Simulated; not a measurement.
# C2H8GeS: results and run times by method

C2H8GeS (SMILES C[CH](S)[GeH3]) has 12 atoms, and is taken here as neutral and with spin multiplicity 1. A run at the r²SCAN-D4/def2-SVP level (118 basis functions) finished in 1.5 s, on 2 threads of an Intel Xeon Platinum 8488C (Sapphire Rapids).

Neighbour distances include: Ge–C 1.99 Å, C–S 1.83 Å, C–C 1.52 Å, Ge–H 1.49 to 1.50 Å. Single points, computed with an electronic-structure code. Each one ran with 2 threads of an Intel Xeon Platinum 8488C (Sapphire Rapids).

| Method | Basis | Energy (hartree) | Wall time | Notes |
| --- | --- | --- | --- | --- |
| r²SCAN-D4 | def2-SVP (118 functions) | −2555.67630 | 1.5 s | no search from other starts |
| HF | STO-3G (45 functions) | −2524.41437 | 0.22 s |  |

No ratio is drawn from the two times, since the runs differ in settings.

The r²SCAN-D4/def2-SVP run was launched with `dft run input.yaml --threads 2 --pin off --max-ram 4350MiB --events-out events.jsonl --progress --plain --runs-dir runs`.

Each time is the wall time of a single run on a host shared with other jobs, which makes it rough. The times of the program are those of a development build of December 2026. Unless noted, its times include a search for a lower state from other starts. Results belong to these settings; their convergence is not shown here.
